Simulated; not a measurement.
# CH2BLiMg: results and run times by method

CH2BLiMg has 6 atoms, and is taken here as neutral and with spin multiplicity 1. A run at the r²SCAN-D4/def2-SVP level (65 basis functions) took 3.6 s, on 1 thread of an Intel Xeon at 2.5 GHz (Skylake/Cascade Lake).

Neighbour distances include: Mg–C 1.95 Å, Li–Mg 2.79 Å, B–C 1.34 Å, Li–C 2.15 Å. Single points, run with an electronic-structure code. Each run used 1 thread of an Intel Xeon at 2.5 GHz (Skylake/Cascade Lake).
- r²SCAN-D4 (def2-SVP, 65 functions; no search from other starts): 3.6 s; energy −271.38865 hartree
- HF (STO-3G, 26 functions): 0.51 s; energy −267.24184 hartree

No ratio is drawn from the two times, since the runs differ in settings.

The r²SCAN-D4/def2-SVP run was launched with `dft run input.yaml --threads 1 --pin off --max-ram 2610MiB --events-out events.jsonl --progress --plain --runs-dir runs`.

Times are wall-clock times, each measured once on a shared host, where other jobs can slow it. The times of the program are those of a development build of December 2026. Unless noted, its times include a search for a lower state from other starts. Results belong to these settings; their convergence is not shown here.
